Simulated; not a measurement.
# The cost of calculations on In3GaN4

The system is a periodic cell of composition In3GaN4. A run at the HSE06 level (96 atoms, 1×1×1 k mesh) needed 63 s, on one NVIDIA GB300 GPU and 8 threads of an Arm Neoverse V2. Every run below took under five minutes.

Cell: 96 atoms, space group P1, edges of 10.335, 11.935 and 11.172 Å, angles of 90°, 14.35 Å³ per atom. Single point with forces, populations and analysis of states, computed with an electronic-structure code. Settings: plane waves to 420 eV with PAW; a 1×1×1 k mesh; no spin polarisation. HSE06 took 63 s on one NVIDIA GB300 GPU and 8 threads of an Arm Neoverse V2. Result: gap 1.17 eV, largest force 0.138 eV/Å.

Starting cell: 96 atoms, space group P1, edges of 10.345, 11.946 and 11.164 Å, angles of 90°, 14.37 Å³ per atom. Relaxation of the atoms and part of the cell, computed with an electronic-structure code. Further output: populations. Settings: plane waves to 420 eV with PAW; a 1×1×1 shifted k mesh; no spin polarisation; symmetry off. PBEsol took 14 s on one NVIDIA GB300 GPU and 8 threads of an Arm Neoverse V2. Result: relaxed volume 14.35 Å³/atom, gap 1.44 eV.

The HSE06 run was launched with `dft run in.yaml --threads 8 --pin off --max-ram 76000MiB --runs-dir r --events-out ev --progress --plain --backend cuda --devices 0,`.

Times are wall-clock times, each measured once on a shared host, where other jobs can slow it. Other jobs may have used the GPU too. The times of the program are those of a development build of December 2026. Gaps are read on the k mesh, which can miss the band edges. The results hold for the settings shown, and need not be converged.
